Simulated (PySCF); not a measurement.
# How long does B3LYP take for C3N3Nd?

C3N3Nd has 7 atoms, and is taken here with a charge of +1 and with spin multiplicity 1. A run at the B3LYP level (114 basis functions) finished in 6.9 s in PySCF, on 2 threads of an Arm Neoverse V1, building on an earlier run. Every run below took under ten seconds.

Neighbour distances: Nd–C 2.24 Å, C–N 1.17 Å. Single points with forces, run with PySCF 2.14.0. Settings: Nd lcecp-2-SVP with ECP48, C def2-SVP, N def2-SVP (114 functions); density fitting; 2 f electrons in the core, outside the multiplicity; started from an earlier run. Each one ran with 2 threads of an Arm Neoverse V1.
- PBE: 7.8 s; energy −317.65762 hartree, HOMO–LUMO gap 2.82 eV
- B3LYP: 6.9 s; energy −317.95787 hartree, HOMO–LUMO gap 4.58 eV

No ratio is drawn from the two times, because of a start from an earlier run.

The B3LYP run was launched with `OMP_NUM_THREADS=2 python run.py`.

Times are wall-clock times, each measured once on a host shared with other jobs, which makes it rough. Results belong to these settings; their convergence is not shown here.
